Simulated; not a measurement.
# How long does r²SCAN take for C2H6BrClSi?

C2H6BrClSi (SMILES Cl[SiH2]CCBr) has 11 atoms, and is taken here as neutral and with spin multiplicity 1. A run at the r²SCAN-D4/def2-SVP level (126 basis functions) needed 4.8 s, on 2 threads of an Intel Xeon at 2.5 GHz (Skylake/Cascade Lake). Every run below took under ten seconds.

Neighbour distances include: C–Br 1.95 Å, Si–Cl 2.02 Å, Si–C 1.91 Å, C–C 1.51 Å. Single points, computed with an electronic-structure code. Each one ran with 2 threads of an Intel Xeon at 2.5 GHz (Skylake/Cascade Lake).

| Method | Basis | Energy (hartree) | Wall time | Notes |
| --- | --- | --- | --- | --- |
| r²SCAN-D4 | def2-SVP (126 functions) | −3403.00613 | 4.8 s | no search from other starts |
| HF | STO-3G (52 functions) | −3363.23188 | 0.78 s |  |

No cost ratio is given, since the runs differ in settings.

The r²SCAN-D4/def2-SVP run was launched with `dft run input.yaml --threads 2 --pin off --max-ram 4350MiB --events-out events.jsonl --progress --plain --runs-dir runs`.

Times are wall-clock times, each measured once on a shared host, where other jobs can slow it. The times of the program are those of a development build of December 2026. Unless noted, its times include a search for a lower state from other starts. Results belong to these settings; their convergence is not shown here.
